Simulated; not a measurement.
# Timings for Si2NHF: r²SCAN, CCSD(T) and more

Si2NHF has 5 atoms, and is taken here with a charge of +1 and with spin multiplicity 1. A run at the CCSD(T)/def2-TZVPP level (160 basis functions) finished in 25 s, on 1 thread of an AMD EPYC 7R43 (Zen 3).

Neighbour distances: Si–F 1.61 Å, Si–N 1.66 to 1.85 Å, N–H 1.02 Å. Single points, computed with an electronic-structure code. Hardware for each run: 1 thread of an AMD EPYC 7R43 (Zen 3).

| Method | Basis | Energy (hartree) | HOMO–LUMO gap (eV) | Wall time | Notes |
| --- | --- | --- | --- | --- | --- |
| r²SCAN-D4 | def2-SVP (69 functions) | −733.49835 | 2.41 | 2.9 s | no search from other starts |
| HF | STO-3G (29 functions) | −723.43579 | – | 0.35 s |  |

No cost ratio is given, since the runs differ in settings.

Another geometry was used too. Neighbour distances: Si–F 1.62 Å, Si–N 1.66 to 1.90 Å, N–H 1.03 Å. Single point, run with an electronic-structure code. Settings: def2-TZVPP (160 functions). CCSD(T) (12 frozen orbitals) took 25 s on 1 thread of an AMD EPYC 7R43 (Zen 3). Result: energy −732.89056 hartree, correlation energy −0.67145 hartree.

The CCSD(T)/def2-TZVPP run was launched with `dft run input.yaml --threads 1 --pin off --max-ram 2610MiB --events-out events.jsonl --progress --plain --runs-dir runs`.

Times are wall-clock times, each measured once on a shared host, where other jobs can slow it. The times of the program are those of a development build of December 2026. Unless noted, its times include a search for a lower state from other starts. Results belong to these settings; their convergence is not shown here.
